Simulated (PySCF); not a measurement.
# How long does PBE0 take for C6H8?

C6H8 (SMILES C1=CC1C1CC1) has 14 atoms, and is taken here as neutral and with spin multiplicity 1. An NMR calculation at the PBE0/pcSseg-1 level (142 basis functions) took 11 s in PySCF, on 1 thread of an AMD EPYC 7B13 (Zen 3).

Neighbour distances: C–C 1.30 to 1.50 Å, C–H 1.06 to 1.09 Å. NMR calculations, run with PySCF 2.14.0 (with in-house routines). Settings: pcSseg-1 (142 functions); density fitting. Each run used 1 thread of an AMD EPYC 7B13 (Zen 3).

| Method | Mean C shielding (ppm) | Mean H shielding (ppm) | HOMO–LUMO gap (eV) | Wall time | Notes |
| --- | --- | --- | --- | --- | --- |
| revPBE | 131.5 | 29.65 | 5.09 | 17 s |  |
| PBE0 | 135.2 | 29.55 | 7.33 | 11 s | also field gradients |

No cost ratio is given, since the runs differ in settings.

Each time is the wall time of a single run on a shared host, where other jobs can slow it. The results hold for the settings shown, and need not be converged.
